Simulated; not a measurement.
The cost of calculations on InBNH3O

InBNH3O (SMILES [H+].[NH2+]=B[O+]=[In-3]) has 7 atoms, and is taken here as neutral and with spin multiplicity 1. A run at the r²SCAN-D4/def2-SVP level (83 basis functions) took 2.1 s, on 2 threads of an Intel Xeon at 2.5 GHz (Skylake/Cascade Lake). Every run below took under ten seconds.

Neighbour distances: In–O 2.49 Å, B–O 1.21 Å, B–N 1.36 Å, N–H 1.00 to 1.01 Å. No bond of normal length joins InBNH2O and H, which come within 2.22 Å. Single points, computed with an electronic-structure code. Hardware for each run: 2 threads of an Intel Xeon at 2.5 GHz (Skylake/Cascade Lake).

Method     Basis                    Energy (hartree)  HOMO–LUMO gap (eV)  Wall time  Notes
r²SCAN-D4  def2-SVP (83 functions)  −346.69484        2.94                2.1 s      no search from other starts; core potential
HF         STO-3G (45 functions)    −5836.52843       –                   1.1 s

No cost ratio is given, since the runs differ in settings.

The r²SCAN-D4/def2-SVP run was launched with:
    dft run input.yaml --threads 2 --pin off --max-ram 4350MiB --events-out events.jsonl --progress --plain --runs-dir runs

Times are wall-clock times, each measured once on a shared host, where other jobs can slow it. The program was a development build of December 2026, and later builds may differ in speed. Unless noted, its times include a search for a lower state from other starts. The results hold for the settings shown, and need not be converged.
